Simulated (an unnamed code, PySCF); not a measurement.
What MP2 cost for C3H7PSi

C3H7PSi (SMILES C#C[SiH](C)P) has 12 atoms, and is taken here as neutral and with spin multiplicity 1. A run at the MP2/def2-TZVPP level (275 basis functions) needed 9.3 s in the unnamed code, on 2 threads of an Intel Xeon Platinum 8488C (Sapphire Rapids).

Neighbour distances include: Si–P 2.27 Å, Si–C 1.84 to 1.87 Å, C–C 1.22 Å, P–H 1.43 Å. NMR calculations, run with PySCF 2.14.0 (with in-house routines). Settings: pcSseg-2 (292 functions); density fitting. Each run used 1 thread of an Arm Neoverse V1.

Method   Mean C shielding (ppm)  Mean H shielding (ppm)  HOMO–LUMO gap (eV)
OPBE     122.2                   29.45                   5.19
PBE      115.1                   29.43                   5.09
B3LYP    114.9                   29.71                   6.65
PBE0     118.5                   29.54                   7.06
ωB97X-D  118.6                   29.69                   10.60

At the same numerical settings on the same kind of machine, PBE0 took about as long as PBE.

Another geometry was used too. Neighbour distances include: Si–P 2.29 Å, Si–C 1.84 to 1.88 Å, C–C 1.22 Å, P–H 1.43 Å. Single points, run with the unnamed code. Each one ran with 2 threads of an Intel Xeon Platinum 8488C (Sapphire Rapids).

Method   Basis                       Energy (hartree)  Correlation energy (hartree)  Wall time  Notes
MP2      def2-TZVPP (275 functions)  −748.13737        −0.75822                      9.3 s      13 frozen orbitals
CCSD(T)  def2-SVP (113 functions)    −747.72545        −0.70004                      7.8 s      13 frozen orbitals

No cost ratio is given, since the runs differ in settings.

Another geometry was used too. Neighbour distances include: Si–P 2.26 Å, Si–C 1.86 to 1.90 Å, C–C 1.20 Å, P–H 1.38 Å. Single point, run with the unnamed code. Settings: def2-SVP (113 functions); no search from other starts. r²SCAN-D4 took 1.8 s on 2 threads of an Intel Xeon Platinum 8488C (Sapphire Rapids). Result: energy −748.91308 hartree.

The MP2/def2-TZVPP run was launched with:
    dft run input.yaml --threads 2 --pin off --max-ram 4350MiB --events-out events.jsonl --progress --plain --runs-dir runs

Each time is the wall time of a single run on a shared host, where other jobs can slow it. The times of the unnamed code are those of a development build of December 2026. Unless noted, its times include a search for a lower state from other starts. Results belong to these settings; their convergence is not shown here.
